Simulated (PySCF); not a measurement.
C6H15N: results and run times by method

C6H15N (SMILES CCNCC(C)C) has 22 atoms, and is taken here as neutral and with spin multiplicity 1. An NMR calculation at the PBE0/pcSseg-1 level (194 basis functions) took 26 s in PySCF, on 1 thread of an Arm Neoverse V2.

Neighbour distances: C–N 1.45 Å, C–C 1.53 Å, N–H 1.02 Å, C–H 1.09 to 1.10 Å. NMR calculations, computed with PySCF 2.14.0 (with in-house routines). Settings: density fitting. Each run used 1 thread of an Arm Neoverse V2.

Method  Basis                     Mean C shielding (ppm)  Mean H shielding (ppm)  HOMO–LUMO gap (eV)  Wall time  Notes
OLYP    pcSseg-1 (194 functions)  148.0                   30.27                   5.27                38 s
PW91    def2-SVP (173 functions)  157.8                   30.32                   5.46                29 s       also field gradients
PBE0    pcSseg-1 (194 functions)  152.7                   30.31                   7.66                26 s       also field gradients

No ratio to OLYP/pcSseg-1 is drawn for PBE0/pcSseg-1, since the runs differ in settings.

Each time is the wall time of a single run on a shared host, where other jobs can slow it. Results belong to these settings; their convergence is not shown here.
